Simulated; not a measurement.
# Timings for C3H5FOS2: HF and r²SCAN

C3H5FOS2 (SMILES CS(=O)C(=S)CF) has 12 atoms, and is taken here as neutral and with spin multiplicity 1. A run at the r²SCAN-D4/def2-SVP level (131 basis functions) took 1.8 s, on 4 threads of an Arm Neoverse V1. Every run below took under ten seconds.

Neighbour distances include: S–O 1.46 Å, C–S 1.61 to 1.85 Å, C–F 1.36 Å, C–C 1.48 Å. Single points, computed with an electronic-structure code. Each one ran with 4 threads of an Arm Neoverse V1.

| Method | Basis | Energy (hartree) | Wall time | Notes |
| --- | --- | --- | --- | --- |
| r²SCAN-D4 | def2-SVP (131 functions) | −1088.02093 | 1.8 s | no search from other starts |
| HF | STO-3G (48 functions) | −1073.12475 | 0.20 s |  |

No ratio is drawn from the two times, since the runs differ in settings.

The r²SCAN-D4/def2-SVP run was launched with `dft run input.yaml --threads 4 --pin off --max-ram 7830MiB --events-out events.jsonl --progress --plain --runs-dir runs`.

Each time is the wall time of a single run on a shared host, where other jobs can slow it. The times of the program are those of a development build of December 2026. Unless noted, its times include a search for a lower state from other starts. The results hold for the settings shown, and need not be converged.
